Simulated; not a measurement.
C2H3Ca at 2 levels of theory: results, times and hardware

C2H3Ca (SMILES [CH][C][CaH2]) has 6 atoms, and is taken here as neutral and with spin multiplicity 2. A run at the r²SCAN-D4/def2-SVP level (67 basis functions) took 6.6 s, on 1 thread of an Intel Xeon at 2.5 GHz (Skylake/Cascade Lake). Every run below took under ten seconds.

Neighbour distances: Ca–C 2.32 Å, C–C 1.20 Å, Ca–H 1.85 Å, C–H 1.06 Å. Single points, run with an electronic-structure code. Settings: unrestricted. Each run used 1 thread of an Intel Xeon at 2.5 GHz (Skylake/Cascade Lake).

Method     Basis                    Energy (hartree)  Wall time  Notes
r²SCAN-D4  def2-SVP (67 functions)  −755.16831        6.6 s      no search from other starts
HF         STO-3G (26 functions)    −746.19590        2.9 s

No ratio is drawn from the two times, since the runs differ in settings. ⟨S²⟩ of the unrestricted determinant reaches 1.03, against 0.75 for a pure spin state.

The r²SCAN-D4/def2-SVP run was launched with:
    dft run input.yaml --threads 1 --pin off --max-ram 2610MiB --events-out events.jsonl --progress --plain --runs-dir runs

Each time is the wall time of a single run on a shared host, where other jobs can slow it. The times of the program are those of a development build of December 2026. Unless noted, its times include a search for a lower state from other starts. Results belong to these settings; their convergence is not shown here.
